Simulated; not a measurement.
TaF2 at 10 levels of theory: results, times and hardware

TaF2 has 3 atoms, and is taken here as neutral and with spin multiplicity 4, which need not be its ground state. A run at the CCSDT(Q)/def2-SVP level (60 basis functions) finished in 13 s, on one NVIDIA H100 GPU and 2 threads of an AMD EPYC 7R13 (Zen 3).

Neighbour distances: Ta–F 1.87 Å. Single points, computed with an electronic-structure code. Settings: def2-SVP (60 functions); unrestricted; core potential.

Method    Energy (hartree)  Correlation energy (hartree)  Wall time  Hardware                                            Notes
PBE       −256.43540        –                             1.5 s      1 thread, AMD EPYC 7R13 (Zen 3)
r²SCAN    −256.54198        –                             3.5 s      1 thread, AMD EPYC 7R13 (Zen 3)
HF        −255.20631        –                             0.79 s     1 thread, AMD EPYC 7R13 (Zen 3)
B3LYP     −256.60935        –                             1.9 s      1 thread, AMD EPYC 7R13 (Zen 3)
PBE0      −256.38989        –                             2.0 s      1 thread, AMD EPYC 7R13 (Zen 3)
ωB97M-V   −256.45066        –                             8.0 s      1 thread, AMD EPYC 7R13 (Zen 3)
B2PLYP    −256.25656        –                             2.9 s      1 thread, AMD EPYC 7R13 (Zen 3)                     6 frozen orbitals
RPA@PBE   −255.84615        −0.69082                      1.9 s      1 thread, AMD EPYC 7R13 (Zen 3)                     6 frozen orbitals
CCSD(T)   −255.66974        −0.46342                      8.0 s      1 thread, AMD EPYC 7R13 (Zen 3)                     6 frozen orbitals
CCSDT(Q)  −255.67141        −0.46509                      13 s       1 × NVIDIA H100 + 2 threads, AMD EPYC 7R13 (Zen 3)  6 frozen orbitals

No ratio to PBE is drawn for the higher levels, because of different hardware or searches for a lower state. CCSDT(Q) lies 1.67 millihartree below CCSD(T).

The CCSDT(Q) run was launched with:
    dft run in.yaml --threads 2 --pin off --events-out ev --progress --plain --max-ram 15360MiB --backend cuda --devices 0, --max-vram 18GiB

Times are wall-clock times, each measured once on a shared host, where other jobs can slow it. Other jobs may have used the GPU too. The times of the program are those of a development build of December 2026. Unless noted, its times include a search for a lower state from other starts. Results belong to these settings; their convergence is not shown here.
